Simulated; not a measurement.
# GaAlSiH: results and run times by method

GaAlSiH has 4 atoms, and is taken here with a charge of +1 and with spin multiplicity 3, which need not be its ground state. A run at the CCSDT(Q)/cc-pVDZ level (68 basis functions) needed 2.2 min, on 1 thread of an Arm Neoverse V1. Every run below took under five minutes.

Neighbour distances: Ga–Al 2.64 Å, Al–Si 2.39 Å, Al–H 1.81 Å. Single points, run with an electronic-structure code. Settings: cc-pVDZ (68 functions). Each one ran with 1 thread of an Arm Neoverse V1.

| Method | Energy (hartree) | Correlation energy (hartree) | Wall time | Notes |
| --- | --- | --- | --- | --- |
| BLYP | −2457.07392 | – | 18 s | unrestricted |
| PBE | −2456.41515 | – | 18 s | unrestricted |
| B97M-V | −2456.48372 | – | 75 s | unrestricted |
| r²SCAN | −2456.90803 | – | 31 s | unrestricted; also forces |
| HF | −2454.33082 | – | 9.5 s | unrestricted |
| B3LYP | −2457.07536 | – | 8.0 s | unrestricted |
| PBE0 | −2456.49400 | – | 12 s | unrestricted; also forces |
| ωB97M-V | −2456.83903 | – | 45 s | unrestricted; also forces |
| B2PLYP | −2456.31964 | – | 8.0 s | 24 frozen orbitals; unrestricted |
| MP2 | −2454.48477 | −0.16725 | 22 s | 19 frozen orbitals; restricted open-shell; also forces |
| RPA@PBE | −2454.62568 | −0.34839 | 26 s | 24 frozen orbitals; unrestricted |
| CCSD(T) | −2454.52606 | −0.19525 | 65 s | 24 frozen orbitals; unrestricted; also forces |
| CCSDT(Q) | −2454.53081 | −0.19999 | 2.2 min | 24 frozen orbitals; unrestricted |

No ratio to PBE is drawn for the higher levels, because of different settings or searches for a lower state. ⟨S²⟩ of the unrestricted determinant reaches 2.39, against 2.00 for a pure spin state. CCSDT(Q) lies 4.75 millihartree below CCSD(T). The T1 diagnostic reaches 0.084, so coupled cluster is less dependable here than usual.

The CCSDT(Q) run was launched with `dft run in.yaml --threads 1 --pin off --events-out ev --progress --plain --max-ram 2393MiB`.

Times are wall-clock times, each measured once on a host shared with other jobs, which makes it rough. The times of the program are those of a development build of December 2026. Unless noted, its times include a search for a lower state from other starts. Results belong to these settings; their convergence is not shown here.
